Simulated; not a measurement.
# How long does r²SCAN take for CaAu5?

The system is a crystal of composition CaAu5. A run at the r²SCAN level (12 atoms, 6×6×4 k mesh) took 51 s, on 1 thread of an Intel Xeon 6975P-C (Granite Rapids). Every run below took under a minute.

Cell: 12 atoms, space group P6_3mc, edges of 5.519, 5.519 and 9.252 Å, angles of 90°, 90° and 120°, 20.34 Å³ per atom. Single points with forces and stress, run with an electronic-structure code. Settings: a 6×6×4 k mesh; no spin polarisation. Each run used 1 thread of an Intel Xeon 6975P-C (Granite Rapids).

| Method | Basis | Gap (eV) | Pressure (GPa) | Largest force (eV/Å) | Wall time |
| --- | --- | --- | --- | --- | --- |
| PBE | PAW, 420 eV | none | 0.0 | 0.009 | 24 s |
| r²SCAN | PAW, 500 eV | none | −2.7 | 0.026 | 51 s |

No ratio is drawn from the two times, since the runs differ in settings.

The r²SCAN run was launched with `dft run input.yaml --threads 1 --pin off --max-ram 2560MiB --backend cpu --events-out ev --progress --plain --runs-dir out`.

Times are wall-clock times, each measured once on a shared host, where other jobs can slow it. The program was a development build of December 2026, and later builds may differ in speed. Results belong to these settings; their convergence is not shown here.
